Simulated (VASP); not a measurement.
# What PBE and r²SCAN cost for EuSbO3

The system is a crystal of composition EuSbO3. A run at the r²SCAN+U level (5 atoms, 6×6×6 k mesh) needed 6.3 min in VASP, with 1 MPI rank on an Intel Xeon. Every run below took under ten minutes.

Cell: 5 atoms, space group Pm-3m, edges of 4.219 Å, angles of 90°, 15.02 Å³ per atom. Single points with populations, run with VASP 6.6.1. Settings: a 6×6×6 k mesh; spin-polarised.

| Method | Basis | Gap (eV) | Pressure (GPa) | Net moment (μB) | Wall time | Hardware | Notes |
| --- | --- | --- | --- | --- | --- | --- | --- |
| LDA+U | PAW (Eu, O, Sb), 520 eV | none | −8.3 | 6.99 | 3.6 min | 1 MPI rank, AMD EPYC 7R13 (Zen 3) | U = 6 eV on Eu |
| PBE | PAW (Eu, O, Sb), 520 eV | none | 0.5 | 6.84 | 4.1 min | 1 MPI rank, Intel Xeon Platinum 8375C (Ice Lake) |  |
| r²SCAN+U | PAW (Eu, O, Sb), 800 eV | none | −4.8 | 6.99 | 6.3 min | 1 MPI rank, Intel Xeon | U = 4 eV on Eu |

No ratio to PBE is drawn for r²SCAN+U, since the runs differ in hardware and settings. The time of r²SCAN+U includes a first step with PBE, which took 2.3 min.

Each step of the r²SCAN+U run was launched with `mpirun -np 1 vasp_std > vasp.out`.

Times are wall-clock times, each measured once on a shared host, where other jobs can slow it. The results hold for the settings shown, and need not be converged.
